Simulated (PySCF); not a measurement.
# How long does PBE0 take for C2H7GeO5S?

C2H7GeO5S has 16 atoms, and is taken here with a charge of −1 and with spin multiplicity 1. An NMR calculation at the PBE0/pcSseg-1 level (219 basis functions) needed 1.9 min in PySCF, on 1 thread of an Intel Xeon at 2.5 GHz. Every run below took under five minutes.

Neighbour distances include: Ge–O 1.84 to 2.13 Å, S–O 1.47 to 1.53 Å, C–S 1.82 Å, C–O 1.37 to 1.38 Å. NMR calculations, computed with PySCF 2.14.0 (with in-house routines). Settings: pcSseg-1 (219 functions); density fitting. Each run used 1 thread of an Intel Xeon at 2.5 GHz.

| Method | Mean C shielding (ppm) | Mean H shielding (ppm) | HOMO–LUMO gap (eV) | Wall time | Notes |
| --- | --- | --- | --- | --- | --- |
| PBE0 | 115.8 | 27.14 | 8.45 | 1.9 min | continuum solvent, benzene; also field gradients |
| WP04 | 101.8 | 27.81 | 7.32 | 1.8 min |  |

No cost ratio is given, since the runs differ in settings.

Each time is the wall time of a single run on a host shared with other jobs, which makes it rough. The results hold for the settings shown, and need not be converged.
